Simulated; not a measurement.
# Timings for CH8N3Nb: MP2 and CCSD(T)

CH8N3Nb has 13 atoms, and is taken here as neutral and with spin multiplicity 3, which need not be its ground state. A run at the CCSD(T)/def2-SVP level (127 basis functions) took 3.2 min, on 2 threads of an Arm Neoverse V2. Every run below took under five minutes.

Neighbour distances include: Nb–N 1.96 to 2.33 Å, N–N 1.40 Å, C–N 1.43 Å, Nb–H 1.79 Å. Single points, computed with an electronic-structure code. Settings: unrestricted; core potential. Hardware for each run: 2 threads of an Arm Neoverse V2.

| Method | Basis | Energy (hartree) | Correlation energy (hartree) | Wall time | Notes |
| --- | --- | --- | --- | --- | --- |
| MP2 | def2-TZVPP (292 functions) | −263.55371 | −1.22852 | 29 s | 4 frozen orbitals |
| CCSD(T) | def2-SVP (127 functions) | −263.07896 | −1.01057 | 3.2 min | 4 frozen orbitals |

No cost ratio is given, since the runs differ in settings.

The CCSD(T)/def2-SVP run was launched with `dft run input.yaml --threads 2 --pin off --max-ram 6090MiB --events-out events.jsonl --progress --plain --runs-dir runs`.

Times are wall-clock times, each measured once on a host shared with other jobs, which makes it rough. The times of the program are those of a development build of December 2026. Unless noted, its times include a search for a lower state from other starts. Results belong to these settings; their convergence is not shown here.
